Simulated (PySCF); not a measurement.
# Timings for C4H6N: TPSS and ωB97X

C4H6N has 11 atoms, and is taken here with a charge of −1 and with spin multiplicity 1. A run at the ωB97X-D3(BJ)/ma-def2-TZVP level (211 basis functions) needed 7.6 s in PySCF, on 1 thread of an Arm Neoverse V2.

Neighbour distances: C–N 1.17 Å, C–C 1.39 to 1.49 Å, C–H 1.10 Å. Single points, computed with PySCF 2.14.0 (with in-house routines). Settings: density fitting. Each one ran with 1 thread of an Arm Neoverse V2.

| Method | Basis | Energy (hartree) | HOMO–LUMO gap (eV) | Wall time |
| --- | --- | --- | --- | --- |
| TPSS-D3(BJ) | 6-31+G* (102 functions) | −210.81580 | 1.58 | 9.2 s |
| ωB97X-D3(BJ) | ma-def2-TZVP (211 functions) | −210.94112 | 5.32 | 7.6 s |

No ratio is drawn from the two times, since the runs differ in settings. The highest filled level lies above zero in at least one run, where the extra charge is then held only by the finite basis.

Each time is the wall time of a single run on a host shared with other jobs, which makes it rough. The results hold for the settings shown, and need not be converged.
